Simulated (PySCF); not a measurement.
C14H8N2O: results and run times by method

C14H8N2O (SMILES O=c1ccc2nccc3c4ccccc4n1c23) has 25 atoms, and is taken here as neutral and with spin multiplicity 1. An NMR calculation at the B3LYP/pcSseg-1 level (329 basis functions) took 4.8 min in PySCF, on 1 thread of an Intel Xeon Platinum 8259CL (Cascade Lake). Every run below took under ten minutes.

Neighbour distances: C–O 1.21 Å, C–N 1.32 to 1.40 Å, C–C 1.35 to 1.47 Å, C–H 1.08 Å. NMR calculations, computed with PySCF 2.14.0 (with in-house routines). Settings: pcSseg-1 (329 functions); density fitting. Each one ran with 1 thread of an Intel Xeon Platinum 8259CL (Cascade Lake).

Method  Mean C shielding (ppm)  Mean H shielding (ppm)  HOMO–LUMO gap (eV)  Wall time
PBE     47.5                    23.46                   2.75                7.9 min
B3LYP   43.7                    23.65                   4.02                4.8 min
PBE0    49.4                    23.38                   4.35                4.1 min

No ratio to PBE is drawn for B3LYP or PBE0, because of possibly different loads on the hosts. A busy host probably lengthened the runs of PBE, B3LYP and PBE0.

Each time is the wall time of a single run on a host shared with other jobs, which makes it rough. Results belong to these settings; their convergence is not shown here.
